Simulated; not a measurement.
How long does CCSD(T) take for C3H9FGe2?

C3H9FGe2 (SMILES C=[CH][GeH2][CH2][GeH2][F]) has 15 atoms, and is taken here as neutral and with spin multiplicity 1. A run at the CCSD(T)/def2-SVP level (165 basis functions) finished in 1.8 min, on 2 threads of an Intel Xeon at 2.7 GHz.

Neighbour distances include: Ge–F 1.75 Å, Ge–C 1.94 to 1.96 Å, C–C 1.34 Å, Ge–H 1.54 Å. Single points, run with an electronic-structure code. Each one ran with 2 threads of an Intel Xeon at 2.7 GHz.

Method   Basis                       Energy (hartree)  Correlation energy (hartree)  Wall time  Notes
MP2      def2-TZVPP (346 functions)  −4370.39468       −1.27218                      31 s       22 frozen orbitals
CCSD(T)  def2-SVP (165 functions)    −4369.47282       −1.13940                      1.8 min    22 frozen orbitals

No cost ratio is given, since the runs differ in settings.

Another geometry was used too. Neighbour distances include: Ge–F 1.76 Å, Ge–C 1.95 to 1.98 Å, C–C 1.32 Å, Ge–H 1.50 to 1.51 Å. Single point, run with an electronic-structure code. Settings: def2-SVP (165 functions); no search from other starts. r²SCAN-D4 took 3.6 s on 2 threads of an Intel Xeon at 2.7 GHz. Result: energy −4372.76783 hartree.

The CCSD(T)/def2-SVP run was launched with:
    dft run input.yaml --threads 2 --pin off --max-ram 5220MiB --events-out events.jsonl --progress --plain --runs-dir runs

Each time is the wall time of a single run on a host shared with other jobs, which makes it rough. The times of the program are those of a development build of December 2026. Unless noted, its times include a search for a lower state from other starts. The results hold for the settings shown, and need not be converged.
